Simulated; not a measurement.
# How long does CCSD(T) take for Si2H7OF?

Si2H7OF has 11 atoms, and is taken here as neutral and with spin multiplicity 1. A run at the CCSD(T)/def2-TZVPP level (244 basis functions) finished in 76 s, on 4 threads of a virtual AMD Turin.

Neighbour distances: Si–Si 2.34 Å, Si–F 1.62 Å, Si–H 1.48 to 1.49 Å, O–H 0.96 Å. No bond of normal length joins Si2H5F and H2O, which come within 2.22 Å. The geometry need not be a minimum. Single points, computed with an electronic-structure code. Each one ran with 4 threads of a virtual AMD Turin.

| Method | Basis | Energy (hartree) | Correlation energy (hartree) | HOMO–LUMO gap (eV) | Wall time | Notes |
| --- | --- | --- | --- | --- | --- | --- |
| BLYP-D4 | def2-TZVPP (244 functions) | −758.38945 | – | – | 1.7 s |  |
| PBE-D4 | def2-TZVPP (244 functions) | −757.92907 | – | – | 1.7 s |  |
| B97M-V | def2-TZVPP (244 functions) | −758.20440 | – | – | 4.6 s |  |
| r²SCAN-D4 | def2-TZVPP (244 functions) | −758.27924 | – | – | 2.5 s |  |
| HF | STO-3G (35 functions) | −747.13533 | – | – | 0.20 s |  |
| B3LYP-D4 | def2-TZVPP (244 functions) | −758.47744 | – | – | 2.1 s |  |
| PBE0-D4 | def2-TZVPP (244 functions) | −757.99135 | – | 7.52 | 2.7 s |  |
| ωB97M-V | def2-TZVPP (244 functions) | −758.30195 | – | – | 5.5 s |  |
| B2PLYP | def2-TZVPP (244 functions) | −758.06458 | – | – | 4.8 s | 12 frozen orbitals |
| MP2 | def2-QZVPP (464 functions) | −757.26213 | −0.83500 | – | 14 s | 12 frozen orbitals |
| RPA@PBE | def2-TZVPP (244 functions) | −757.63873 | −1.29838 | – | 3.8 s | 12 frozen orbitals |
| CCSD(T) | def2-TZVPP (244 functions) | −757.24216 | −0.84185 | – | 76 s | 12 frozen orbitals |

With matching settings and hardware, B2PLYP/def2-TZVPP took about 2.9 times as long as PBE-D4/def2-TZVPP, RPA@PBE/def2-TZVPP about 2.3 times and CCSD(T)/def2-TZVPP about 46 times. No ratio to PBE-D4/def2-TZVPP is drawn for MP2/def2-QZVPP, since the runs differ in settings.

The CCSD(T)/def2-TZVPP run was launched with `dft run in.yaml --threads 4 --pin off --events-out ev --progress --plain --max-ram 9574MiB`.

Each time is the wall time of a single run on a host shared with other jobs, which makes it rough. The times of the program are those of a development build of December 2026. Unless noted, its times include a search for a lower state from other starts. Results belong to these settings; their convergence is not shown here.
